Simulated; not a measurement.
The cost of calculations on Na2H2S2

Na2H2S2 has 6 atoms, and is taken here as neutral and with spin multiplicity 3, which need not be its ground state. A run at the PBE0-D4/def2-TZVP level (150 basis functions) took 8.0 s, on 4 threads of an Arm Neoverse V1.

Neighbour distances: Na–S 2.65 Å, Na–Na 3.21 Å, S–H 1.35 Å. Single points, run with an electronic-structure code. Settings: def2-TZVP (150 functions); unrestricted; no search from other starts. Each one ran with 4 threads of an Arm Neoverse V1.

Method     Energy (hartree)  Wall time  Notes
PBE-D4     −1121.62813       3.7 s      started from an earlier run
r²SCAN-D4  −1122.07989       12 s       started from an earlier run
PBE0-D4    −1121.70939       8.0 s

No ratio to PBE-D4 is drawn for r²SCAN-D4 or PBE0-D4, because of different settings or a start from an earlier run.

The PBE0-D4 run was launched with:
    dft run in.yaml --threads 4 --pin off --events-out ev --progress --plain --max-ram 3916MiB

Times are wall-clock times, each measured once on a host shared with other jobs, which makes it rough. The times of the program are those of a development build of December 2026. Results belong to these settings; their convergence is not shown here.
